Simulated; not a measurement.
# MoGa63O96: results and run times by method

The system is a supercell of composition MoGa63O96 with a charge of −1 per cell. A run at the HSE06 level (160 atoms, 1×1×1 shifted k mesh) needed 6.6 min, on one NVIDIA GB300 GPU and 8 threads of an Arm Neoverse V2.

Cell: 160 atoms, edges of 12.277, 12.189 and 11.621 Å, angles of 90°, 103.7° and 90°, 10.56 Å³ per atom. Single point with forces, populations and analysis of states, run with an electronic-structure code. Settings: plane waves to 420 eV with PAW; a 1×1×1 shifted k mesh; spin-polarised; symmetry off. HSE06 took 6.6 min on one NVIDIA GB300 GPU and 8 threads of an Arm Neoverse V2. Result: gap 0.17 eV, largest force 0.391 eV/Å, net moment 4.00 μB.

At one k point in this cell, the results of HSE06 may be off.

Starting cell: 160 atoms, edges of 12.277, 12.189 and 11.621 Å, angles of 90°, 103.7° and 90°, 10.56 Å³ per atom. Its atoms' positions may differ from those above. Relaxation of the atoms, computed with an electronic-structure code. Further output: populations. Settings: plane waves to 420 eV with PAW; a 1×1×1 shifted k mesh; no spin polarisation; symmetry off. PBEsol took 11 s on one NVIDIA GB200 GPU and 8 threads of an Arm Neoverse V2. Result: gap 0.03 eV.

The HSE06 run was launched with `dft run in.yaml --threads 8 --pin off --max-ram 118750MiB --runs-dir r --events-out ev --progress --plain --backend cuda --devices 0,`.

Each time is the wall time of a single run on a host shared with other jobs, which makes it rough. Other jobs may have used the GPU too. The times of the program are those of a development build of December 2026. With spin, its times can include a search for a lower state. Gaps lie between the cell's highest filled and lowest empty level on the k mesh. The results hold for the settings shown, and need not be converged.
